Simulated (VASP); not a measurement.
# How long does r²SCAN take for K3Ba?

The system is a crystal of composition K3Ba. A relaxation of cell and atoms at the r²SCAN level (4 atoms, 4×4×4 k mesh) needed 20 min in VASP, with 1 MPI rank on an AMD EPYC (Zen 4).

Starting cell: 4 atoms, space group Pm-3m, edges of 6.563 Å, angles of 90°, 70.67 Å³ per atom. Relaxations of cell and atoms, run with VASP 6.6.1. Settings: no spin polarisation.
- LDA (plane waves to 500 eV with PAW (Ba_sv, K_sv); 4×4×4 mesh): 90 s with 1 MPI rank on an AMD EPYC (Zen 5); relaxed volume 61.51 Å³/atom, no gap
- PBEsol (plane waves to 500 eV with PAW (Ba_sv, K_sv); 4×4×4 mesh): 83 s with 1 MPI rank on an AMD EPYC (Zen 5); relaxed volume 68.18 Å³/atom, no gap
- r²SCAN (plane waves to 550 eV with PAW (Ba_sv, K_sv); 4×4×4 mesh): 20 min with 1 MPI rank on an AMD EPYC (Zen 4); relaxed volume 74.57 Å³/atom, no gap
- r²SCAN (plane waves to 550 eV with PAW (Ba_sv, K_sv); 7×7×7 mesh): 27 min with 1 MPI rank on an Intel Xeon; relaxed volume 74.70 Å³/atom, no gap

No ratio to LDA is drawn for r²SCAN (4×4×4 mesh) or r²SCAN (7×7×7 mesh), since the runs differ in hardware and settings. The times of r²SCAN (4×4×4 mesh) and r²SCAN (7×7×7 mesh) include a first relaxation with PBE, which took 1.9 min and 3.1 min.

Each step of the r²SCAN (4×4×4 mesh) run was launched with `mpirun -np 1 vasp_std > vasp.out`.

Each time is the wall time of a single run on a shared host, where other jobs can slow it. Results belong to these settings; their convergence is not shown here.
